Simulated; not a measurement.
# In3Sn3: results and run times by method

In3Sn3 has 6 atoms, and is taken here with a charge of −1 and with spin multiplicity 1. A run at the RPA@PBE/def2-TZVPD level (336 basis functions) finished in 30 s, on 4 threads of an Intel Xeon Platinum 8259CL (Cascade Lake), building on an earlier run.

Neighbour distances: Sn–Sn 2.85 Å, In–Sn 2.86 to 2.97 Å, In–In 2.96 Å. Single points, computed with an electronic-structure code. Settings: no search from other starts. Hardware for each run: 4 threads of an Intel Xeon Platinum 8259CL (Cascade Lake).

| Method | Basis | Energy (hartree) | Correlation energy (hartree) | HOMO–LUMO gap (eV) | Wall time | Notes |
| --- | --- | --- | --- | --- | --- | --- |
| PBE-D4 | def2-TZVPD (336 functions) | −1213.66514 | – | 1.33 | 7.5 s | core potential; started from an earlier run |
| r²SCAN-D4 | def2-TZVPD (336 functions) | −1214.08463 | – | 1.49 | 16 s | core potential; started from an earlier run; also forces |
| HF | STO-3G (162 functions) | −34938.44536 | – | 5.56 | 10 s |  |
| BHLYP-D4 | def2-TZVPD (336 functions) | −1213.17946 | – | 3.32 | 22 s | core potential; started from an earlier run |
| PBE0-D4 | def2-TZVPD (336 functions) | −1213.65991 | – | 2.36 | 28 s | core potential; started from an earlier run |
| ωB97M-V | def2-TZVPD (336 functions) | −1213.30005 | – | 5.02 | 42 s | core potential; started from an earlier run |
| MP2 | def2-TZVPD (336 functions) | −1209.81040 | −1.92101 | – | 29 s | 24 frozen orbitals; core potential; started from an earlier run |
| RPA@PBE | def2-TZVPD (336 functions) | −1210.26123 | −2.46002 | – | 30 s | 24 frozen orbitals; core potential; started from an earlier run |

No ratio to PBE-D4/def2-TZVPD is drawn for the higher levels, because of different settings or a start from an earlier run. The highest filled level lies above zero in at least one run, where the extra charge is then held only by the finite basis.

The RPA@PBE/def2-TZVPD run was launched with `dft run in.yaml --threads 4 --pin off --events-out ev --progress --plain --max-ram 6963MiB`.

Times are wall-clock times, each measured once on a shared host, where other jobs can slow it. The times of the program are those of a development build of December 2026. Results belong to these settings; their convergence is not shown here.
